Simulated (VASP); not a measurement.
Ga3Si at 3 levels of theory: results, times and hardware

The system is a crystal of composition Ga3Si. A run at the r²SCAN level (4 atoms, 11×11×11 k mesh) finished in 3.5 min in VASP, with 1 MPI rank on an Intel Xeon 6975P-C (Granite Rapids).

Cell: 4 atoms, space group Fm-3m, edges of 4.680 Å, angles of 60°, 18.12 Å³ per atom. Single points, computed with VASP 6.6.1. Settings: no spin polarisation.

Method  Basis                   k mesh    Gap (eV)  Pressure (GPa)  Wall time  Hardware
LDA     PAW (Ga_d, Si), 500 eV  6×6×6     none      −5.2            37 s       1 MPI rank, AMD EPYC 7R13 (Zen 3)
PBE     PAW (Ga_d, Si), 520 eV  7×7×7     none      −0.4            27 s       1 MPI rank, Intel Xeon Platinum 8488C (Sapphire Rapids)
r²SCAN  PAW (Ga_d, Si), 520 eV  11×11×11  none      −2.5            3.5 min    1 MPI rank, Intel Xeon 6975P-C (Granite Rapids)

No ratio to PBE is drawn for r²SCAN, since the runs differ in hardware and settings. A busy host probably lengthened the run of LDA.

The r²SCAN run was launched with:
    mpirun -np 1 vasp_std > vasp.out

Times are wall-clock times, each measured once on a shared host, where other jobs can slow it. The results hold for the settings shown, and need not be converged.
